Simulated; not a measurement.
# The cost of calculations on CuSiNH3Cl

CuSiNH3Cl (SMILES N[SiH+][Cu-][Cl]) has 7 atoms, and is taken here as neutral and with spin multiplicity 3, which need not be its ground state. A run at the PBE0/def2-TZVPD level (201 basis functions) finished in 2.9 min, on 1 thread of an Intel Xeon at 2.5 GHz (Skylake/Cascade Lake). Every run below took under five minutes.

Neighbour distances include: Cu–Cl 2.12 Å, Cu–Si 2.19 Å, Si–N 1.70 Å, Si–H 1.50 Å. Single point, run with an electronic-structure code. Settings: def2-TZVPD (201 functions); unrestricted. PBE0 took 2.9 min on 1 thread of an Intel Xeon at 2.5 GHz (Skylake/Cascade Lake). Result: energy −2446.22164 hartree.

Another geometry was used too. Neighbour distances include: Cu–Cl 2.12 Å, Cu–Si 2.23 Å, Si–N 1.71 Å, Si–H 1.49 Å. Single point, computed with an electronic-structure code. Settings: def2-SVP (96 functions); unrestricted; no search from other starts. r²SCAN-D4 took 21 s on 1 thread of an Intel Xeon at 2.5 GHz (Skylake/Cascade Lake). Result: energy −2446.13295 hartree.

The PBE0/def2-TZVPD run was launched with `dft run input.yaml --threads 1 --pin off --max-ram 2610MiB --events-out events.jsonl --progress --plain --runs-dir runs`.

Each time is the wall time of a single run on a shared host, where other jobs can slow it. The times of the program are those of a development build of December 2026. Unless noted, its times include a search for a lower state from other starts. Results belong to these settings; their convergence is not shown here.
